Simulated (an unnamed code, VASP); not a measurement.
# What PBE0 cost for Zr6AlO16

The system is a supercell of composition Zr6AlO16. A run at the PBE0 level (23 atoms, 1×1×1 k mesh) needed 8.8 s in the unnamed code, on one NVIDIA H100 GPU and 2 threads of an AMD EPYC 7R13 (Zen 3).

Cell: 23 atoms, edges of 7.357 Å, angles of 121°, 121° and 88.2°, 12.05 Å³ per atom. Single point with forces, computed with the unnamed code. Settings: plane waves to 420 eV with PAW; a 1×1×1 k mesh; spin-polarised; total moment held. PBE0 took 8.8 s on one NVIDIA H100 GPU and 2 threads of an AMD EPYC 7R13 (Zen 3). Result: gap 3.55 eV, largest force 1.535 eV/Å, net moment 1.00 μB.

The forces show that the atoms are well away from equilibrium.

The cell is the same as above. Single point with forces, stress and populations, run with VASP 6.6.1. Settings: plane waves to 520 eV with PAW (Al, O, Zr_sv); a 1×1×1 k mesh; spin-polarised; total moment held. Result: pressure 6.9 GPa, largest force 0.434 eV/Å, net moment 1.00 μB.

Each time is the wall time of a single run on a shared host, where other jobs can slow it. Other jobs may have used the GPU too. The times of the unnamed code are those of a development build of December 2026. With spin, its times can include a search for a lower state. Gaps lie between the cell's highest filled and lowest empty level on the k mesh. The 1×1×1 mesh is coarse, and a denser one would cost more. The results hold for the settings shown, and need not be converged.
